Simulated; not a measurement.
# Timings for NbW31Se64: PBE, HSE06 and more

The system is a supercell of composition NbW31Se64 with a charge of +1 per cell. A run at the HSE06 level (96 atoms, 1×1×1 shifted k mesh) finished in 3.6 min, on one NVIDIA H100 GPU and 4 threads of an AMD EPYC 7R13 (Zen 3), building on an earlier run. Every run below took under five minutes.

Cell: 96 atoms, edges of 13.000, 13.000 and 12.826 Å, angles of 90°, 90° and 120°, 19.55 Å³ per atom. Single points with forces, computed with an electronic-structure code. Settings: spin-polarised; total moment held. Hardware for each run: one NVIDIA H100 GPU and 4 threads of an AMD EPYC 7R13 (Zen 3).
- PBE (plane waves to 420 eV with PAW (an earlier set); 2×2×2 shifted mesh; started from an earlier run; also populations, field gradients and analysis of states): 78 s; no gap, largest force 0.074 eV/Å, net moment 2.00 μB
- r²SCAN (plane waves to 500 eV with PAW (an earlier set); 1×1×1 shifted mesh): 13 s; gap 0.01 eV, largest force 0.385 eV/Å, net moment 2.00 μB
- HSE06 (plane waves to 420 eV with PAW (an earlier set); 1×1×1 shifted mesh; started from an earlier run; also populations, field gradients and analysis of states): 3.6 min; largest force 0.575 eV/Å

No ratio to PBE is drawn for r²SCAN or HSE06, since the runs differ in settings. At one k point in this cell, the results of HSE06 may be off.

Each time is the wall time of a single run on a shared host, where other jobs can slow it. Other jobs may have used the GPU too. The program was a development build of December 2026, and later builds may differ in speed. With spin, its times can include a search for a lower state. Gaps lie between the cell's highest filled and lowest empty level on the k mesh. The results hold for the settings shown, and need not be converged.
